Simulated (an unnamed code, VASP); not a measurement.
# The cost of calculations on B18HO27

The system is a supercell of composition B18HO27 with a charge of −1 per cell. A run at the HSE06 level (46 atoms, 1×1×1 shifted k mesh) took 17 s in the unnamed code, on 8 threads of an Intel Xeon Platinum 8488C (Sapphire Rapids), building on an earlier run.

Cell: 46 atoms, edges of 7.531, 7.531 and 8.366 Å, angles of 90°, 90° and 120°, 8.93 Å³ per atom. Single points with forces, computed with the unnamed code. Settings: a 1×1×1 shifted k mesh; no spin polarisation. Each one ran with 8 threads of an Intel Xeon Platinum 8488C (Sapphire Rapids).
- LDA (plane waves to 420 eV with PAW (an earlier set)): 2.2 s; gap 4.58 eV, largest force 0.346 eV/Å
- r²SCAN (plane waves to 500 eV with PAW (an earlier set)): 4.2 s; gap 5.66 eV, largest force 0.415 eV/Å
- HSE06 (plane waves to 420 eV with PAW (an earlier set); started from an earlier run; also populations and analysis of states): 17 s; gap 6.65 eV, largest force 0.412 eV/Å

No ratio to LDA is drawn for r²SCAN or HSE06, since the runs differ in settings. The gap is 2.07 eV wider with HSE06 than with LDA.

Cell: 46 atoms, edges of 7.531, 7.531 and 8.366 Å, angles of 90°, 90° and 120°, 8.93 Å³ per atom. Its atoms' positions may differ from those above. Single point with forces and stress, run with VASP 6.6.1. Settings: plane waves to 580 eV with PAW (B, H, O); a 1×1×1 k mesh; no spin polarisation; r²SCANh (PRECFOCK = Fast). Result: largest force 0.358 eV/Å.

The HSE06 run was launched with `dft run input.yaml --threads 8 --pin off --max-ram 19783MiB --backend cpu --events-out ev --progress --plain --runs-dir out`.

Times are wall-clock times, each measured once on a shared host, where other jobs can slow it. The unnamed code was a development build of December 2026, and later builds may differ in speed. Gaps lie between the cell's highest filled and lowest empty level on the k mesh. The 1×1×1 mesh is coarse, and a denser one would cost more. The results hold for the settings shown, and need not be converged.
